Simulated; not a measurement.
The cost of calculations on BGeAsH6O

BGeAsH6O (SMILES OB[AsH][GeH3]) has 10 atoms, and is taken here as neutral and with spin multiplicity 1. A run at the CCSD(T)/def2-SVP level (122 basis functions) finished in 63 s, on 2 threads of an AMD EPYC (Zen 3). Every run below took under five minutes.

Neighbour distances include: Ge–As 2.42 Å, B–As 2.03 Å, B–O 1.35 Å, As–H 1.52 Å. Single points, computed with an electronic-structure code. Hardware for each run: 2 threads of an AMD EPYC (Zen 3).

Method   Basis                       Energy (hartree)  Correlation energy (hartree)  Wall time  Notes
MP2      def2-TZVPP (242 functions)  −4413.58223       −0.87774                      23 s       20 frozen orbitals
CCSD(T)  def2-SVP (122 functions)    −4412.83734       −0.79786                      63 s       20 frozen orbitals

No cost ratio is given, since the runs differ in settings.

Another geometry was used too. Neighbour distances include: Ge–As 2.38 Å, B–As 2.02 Å, B–O 1.34 Å, As–H 1.51 Å. Single point, computed with an electronic-structure code. Settings: def2-SVP (122 functions); no search from other starts. r²SCAN-D4 took 7.8 s on 2 threads of an AMD EPYC (Zen 3). Result: energy −4415.92473 hartree.

The CCSD(T)/def2-SVP run was launched with:
    dft run input.yaml --threads 2 --pin off --max-ram 4350MiB --events-out events.jsonl --progress --plain --runs-dir runs

Each time is the wall time of a single run on a shared host, where other jobs can slow it. The times of the program are those of a development build of December 2026. Unless noted, its times include a search for a lower state from other starts. The results hold for the settings shown, and need not be converged.
